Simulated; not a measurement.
# GaSiNH3 at 2 levels of theory: results, times and hardware

GaSiNH3 (SMILES [SiH3][N-][Ga]) has 6 atoms, and is taken here with a charge of −1 and with spin multiplicity 3, which need not be its ground state. A run at the PBE0/def2-TZVPD level (161 basis functions) needed 91 s, on 2 threads of an Arm Neoverse V1. Every run below took under five minutes.

Neighbour distances: Ga–N 1.76 Å, Si–N 1.67 Å, Si–H 1.52 Å. Single point, computed with an electronic-structure code. Settings: def2-TZVPD (161 functions); unrestricted. PBE0 took 91 s on 2 threads of an Arm Neoverse V1. Result: energy −2270.43094 hartree.

Another geometry was used too. Neighbour distances: Ga–N 1.77 Å, Si–N 1.67 Å, Si–H 1.51 Å. Single point, run with an electronic-structure code. Settings: def2-SVPD (106 functions); unrestricted; no search from other starts. r²SCAN-D4 took 38 s on 2 threads of an Arm Neoverse V1. Result: energy −2270.40145 hartree.

The PBE0/def2-TZVPD run was launched with `dft run input.yaml --threads 2 --pin off --max-ram 4350MiB --events-out events.jsonl --progress --plain --runs-dir runs`.

Times are wall-clock times, each measured once on a shared host, where other jobs can slow it. The times of the program are those of a development build of December 2026. Unless noted, its times include a search for a lower state from other starts. Results belong to these settings; their convergence is not shown here.
